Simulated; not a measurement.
# The cost of calculations on LuIr

The system is a crystal of composition LuIr. A relaxation of cell and atoms at the r²SCAN level (2 atoms, 10×10×10 k mesh) took 4.1 s, on 8 threads of an Intel Xeon 6975P-C (Granite Rapids). Every run below took under ten seconds.

Starting cell: 2 atoms, space group Pm-3m, edges of 3.343 Å, angles of 90°, 18.68 Å³ per atom. Relaxations of cell and atoms, computed with an electronic-structure code. Settings: a 10×10×10 k mesh; no spin polarisation.

| Method | Basis | Relaxed volume (Å³/atom) | Gap (eV) | Wall time | Hardware |
| --- | --- | --- | --- | --- | --- |
| PBE | PAW, 420 eV | 18.97 | none | 3.6 s | 8 threads, Arm Neoverse V1 |
| PBEsol | PAW, 420 eV | 18.17 | none | 3.7 s | 8 threads, Arm Neoverse V1 |
| r²SCAN | PAW, 500 eV | 18.56 | none | 4.1 s | 8 threads, Intel Xeon 6975P-C (Granite Rapids) |

No ratio to PBE is drawn for r²SCAN, since the runs differ in hardware and settings.

The r²SCAN run was launched with `dft run input.yaml --threads 8 --pin off --max-ram 14336MiB --backend cpu --events-out ev --progress --plain --runs-dir out`.

Times are wall-clock times, each measured once on a shared host, where other jobs can slow it. The times of the program are those of a development build of December 2026. Results belong to these settings; their convergence is not shown here.
